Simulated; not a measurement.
# How long does PBE0 take for BNH5O?

BNH5O has 8 atoms, and is taken here as neutral and with spin multiplicity 2. A geometry optimisation at the PBE0-D4/def2-SVP level (67 basis functions) took 15 s, on 2 threads of an Arm Neoverse V1. Every run below took under a minute.

Neighbour distances at the start include: B–O 1.37 Å, B–N 1.40 Å, O–H 0.96 Å, N–H 1.01 Å. No bond of normal length joins BNH4O and H, which come within 1.86 Å. Geometry optimisation, computed with an electronic-structure code. Settings: def2-SVP (67 functions); unrestricted. PBE0-D4 took 15 s on 2 threads of an Arm Neoverse V1. Result: energy −157.52822 hartree, dipole 0.58 D.

Neighbour distances at the start include: B–O 1.35 Å, B–N 1.46 Å, O–H 0.94 Å, N–H 1.01 Å. No bond of normal length joins BNH4O and H, which come within 1.87 Å. Geometry optimisation, run with an electronic-structure code. Settings: def2-SVP (67 functions); unrestricted. HF took 11 s on 1 thread of an Arm Neoverse V2. Result: energy −156.80410 hartree, dipole 0.65 D.

The PBE0-D4 run was launched with `dft run input.yaml --threads 2 --pin off --max-ram 3072MiB --backend cpu --events-out ev --progress --plain --runs-dir out`.

Each time is the wall time of a single run on a host shared with other jobs, which makes it rough. The times of the program are those of a development build of December 2026. Unless noted, its times include a search for a lower state from other starts. Results belong to these settings; their convergence is not shown here.
